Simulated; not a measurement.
# The cost of calculations on Na2Se

Na2Se has 3 atoms, and is taken here as neutral and with spin multiplicity 5, which need not be its ground state. A run at the CCSD(T)/def2-TZVPP level (112 basis functions) needed 9.5 s, on 4 threads of an Arm Neoverse V1, building on an earlier run.

No bond of normal length joins Na, Na and Se, which come within 3.69 Å. Single points, computed with an electronic-structure code. Settings: unrestricted; started from an earlier run. Hardware for each run: 4 threads of an Arm Neoverse V1.

| Method | Basis | Energy (hartree) | Correlation energy (hartree) | Wall time | Notes |
| --- | --- | --- | --- | --- | --- |
| LDA | def2-TZVP (112 functions) | −2720.90958 | – | 0.75 s | no search from other starts |
| PBE-D4 | def2-TZVP (112 functions) | −2725.45395 | – | 1.6 s | no search from other starts |
| r²SCAN-D4 | def2-TZVP (112 functions) | −2725.96781 | – | 8.0 s | no search from other starts |
| HF | def2-TZVP (112 functions) | −2723.52714 | – | 1.0 s | no search from other starts |
| PBE0-D4 | def2-TZVP (112 functions) | −2725.56225 | – | 4.0 s |  |
| B2PLYP | def2-TZVP (112 functions) | −2725.52778 | – | 3.2 s | 11 frozen orbitals; no search from other starts |
| MP2 | def2-TZVP (112 functions) | −2724.07282 | −0.54568 | 1.1 s | 11 frozen orbitals; no search from other starts |
| RPA@PBE | def2-TZVP (112 functions) | −2724.36569 | −0.86196 | 1.9 s | 11 frozen orbitals; no search from other starts |
| CCSD(T) | def2-TZVPP (112 functions) | −2724.10611 | −0.57897 | 9.5 s | 11 frozen orbitals; no search from other starts |

No ratio to PBE-D4/def2-TZVP is drawn for the higher levels, because of different settings or a start from an earlier run.

The CCSD(T)/def2-TZVPP run was launched with `dft run in.yaml --threads 4 --pin off --events-out ev --progress --plain --max-ram 3916MiB`.

Each time is the wall time of a single run on a host shared with other jobs, which makes it rough. The program was a development build of December 2026, and later builds may differ in speed. Unless noted, its times include a search for a lower state from other starts. Results belong to these settings; their convergence is not shown here.
